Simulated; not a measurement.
# The cost of calculations on C6H4BF7O2

C6H4BF7O2 has 20 atoms, and is taken here with a charge of +1 and with spin multiplicity 2. A run at the B2GP-PLYP/def2-TZVPD level (655 basis functions) finished in 11 s, on one NVIDIA H100 GPU and 11 threads of an AMD EPYC 7R13 (Zen 3).

Neighbour distances include: C–F 1.33 Å, B–F 1.37 Å, C–O 1.26 Å, B–O 1.55 Å. Single point, computed with an electronic-structure code. Settings: def2-TZVPD (655 functions); unrestricted. B2GP-PLYP (16 frozen orbitals) took 11 s on one NVIDIA H100 GPU and 11 threads of an AMD EPYC 7R13 (Zen 3). Result: energy −1104.59092 hartree.

Another geometry was used too. Neighbour distances include: C–F 1.23 to 1.34 Å, B–F 1.32 Å, C–O 1.24 to 1.26 Å, B–O 1.51 to 1.58 Å. The geometry need not be a minimum. Single point with forces, run with an electronic-structure code. Settings: ANO-RCC-VTZP (536 functions); unrestricted. HF took 78 s on one NVIDIA H100 GPU and 11 threads of an AMD EPYC 7R13 (Zen 3). Result: energy −1101.08016 hartree.

⟨S²⟩ of the unrestricted determinant reaches 0.97, against 0.75 for a pure spin state.

The B2GP-PLYP/def2-TZVPD run was launched with `dft run in.yaml --threads 11 --pin off --events-out ev --progress --plain --max-ram 174080MiB --backend cuda --devices 0, --max-vram 75GiB`.

Times are wall-clock times, each measured once on a host shared with other jobs, which makes it rough. The program was a development build of December 2026, and later builds may differ in speed. Unless noted, its times include a search for a lower state from other starts. The results hold for the settings shown, and need not be converged.
